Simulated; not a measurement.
# The cost of calculations on C5H9FSe

C5H9FSe (SMILES CC(=CF)C(C)[SeH]) has 16 atoms, and is taken here as neutral and with spin multiplicity 1. A run at the r²SCAN-D4/def2-SVP level (161 basis functions) finished in 3.3 s, on 4 threads of an Arm Neoverse V1. Every run below took under ten seconds.

Neighbour distances include: C–Se 2.03 Å, C–F 1.35 Å, C–C 1.33 to 1.52 Å, Se–H 1.44 Å. Single points, computed with an electronic-structure code. Hardware for each run: 4 threads of an Arm Neoverse V1.

| Method | Basis | Energy (hartree) | Wall time | Notes |
| --- | --- | --- | --- | --- |
| r²SCAN-D4 | def2-SVP (161 functions) | −2696.63990 | 3.3 s | no search from other starts |
| HF | STO-3G (57 functions) | −2663.82819 | 0.32 s |  |

No cost ratio is given, since the runs differ in settings.

The r²SCAN-D4/def2-SVP run was launched with `dft run input.yaml --threads 4 --pin off --max-ram 7830MiB --events-out events.jsonl --progress --plain --runs-dir runs`.

Times are wall-clock times, each measured once on a host shared with other jobs, which makes it rough. The times of the program are those of a development build of December 2026. Unless noted, its times include a search for a lower state from other starts. The results hold for the settings shown, and need not be converged.
